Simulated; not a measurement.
Timings for Ti35WO72: PBEsol and HSE06

The system is a supercell of composition Ti35WO72. A run at the HSE06 level (108 atoms, 1×1×1 shifted k mesh) finished in 46 s, on one NVIDIA GB200 GPU and 8 threads of an Arm Neoverse V2. Every run below took under a minute.

Cell: 108 atoms, edges of 11.311, 11.311 and 9.548 Å, angles of 90°, 11.31 Å³ per atom. Single point with forces, populations and analysis of states, computed with an electronic-structure code. Settings: plane waves to 420 eV with PAW; a 1×1×1 shifted k mesh; no spin polarisation; symmetry off. HSE06 took 46 s on one NVIDIA GB200 GPU and 8 threads of an Arm Neoverse V2. Result: gap 0.28 eV, largest force 0.227 eV/Å.

At one k point in this cell, the results of HSE06 may be off.

Starting cell: 108 atoms, edges of 11.311, 11.311 and 9.548 Å, angles of 90°, 11.31 Å³ per atom. Its atoms' positions may differ from those above. Relaxation of the atoms, computed with an electronic-structure code. Further output: populations. Settings: plane waves to 420 eV with PAW; a 1×1×1 shifted k mesh; no spin polarisation; symmetry off. PBEsol took 8.4 s on one NVIDIA GB200 GPU and 8 threads of an Arm Neoverse V2. Result: gap 0.13 eV.

The HSE06 run was launched with:
    dft run in.yaml --threads 8 --pin off --max-ram 118750MiB --runs-dir r --events-out ev --progress --plain --backend cuda --devices 0, --max-vram 170GiB

Each time is the wall time of a single run on a shared host, where other jobs can slow it. Other jobs may have used the GPU too. The times of the program are those of a development build of December 2026. Gaps lie between the cell's highest filled and lowest empty level on the k mesh. The results hold for the settings shown, and need not be converged.
